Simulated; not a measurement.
# Timings for BNHOF: r²SCAN, MP2 and more

BNHOF (SMILES [NH]O[B+]F) has 5 atoms, and is taken here with a charge of +1 and with spin multiplicity 2. A run at the MP2/def2-TZVPP level (138 basis functions) took 2.6 s, on 1 thread of an Arm Neoverse V1.

Neighbour distances: N–O 1.45 Å, B–F 1.24 Å, B–O 1.26 Å, N–H 1.04 Å. Single points, computed with an electronic-structure code. Settings: unrestricted. Hardware for each run: 1 thread of an Arm Neoverse V1.
- PBE0 (def2-TZVPD, 163 functions; also forces): 6.9 s; energy −254.73187 hartree
- MP2 (def2-TZVPP, 138 functions; 4 frozen orbitals): 2.6 s; energy −254.51351 hartree, correlation energy −0.70656 hartree
- CCSD(T) (def2-SVP, 61 functions; 4 frozen orbitals): 6.0 s; energy −254.08259 hartree, correlation energy −0.59190 hartree

No ratio to PBE0/def2-TZVPD is drawn for MP2/def2-TZVPP or CCSD(T)/def2-SVP, since the runs differ in settings.

Another geometry was used too. Neighbour distances: N–O 1.28 Å, B–F 1.25 Å, B–O 1.22 Å, N–H 1.03 Å. Single point, computed with an electronic-structure code. Settings: def2-SVP (61 functions); unrestricted; no search from other starts. r²SCAN-D4 took 2.2 s on 1 thread of an Arm Neoverse V1. Result: energy −254.56174 hartree.

The MP2/def2-TZVPP run was launched with `dft run input.yaml --threads 1 --pin off --max-ram 2610MiB --events-out events.jsonl --progress --plain --runs-dir runs`.

Times are wall-clock times, each measured once on a host shared with other jobs, which makes it rough. The program was a development build of December 2026, and later builds may differ in speed. Unless noted, its times include a search for a lower state from other starts. Results belong to these settings; their convergence is not shown here.
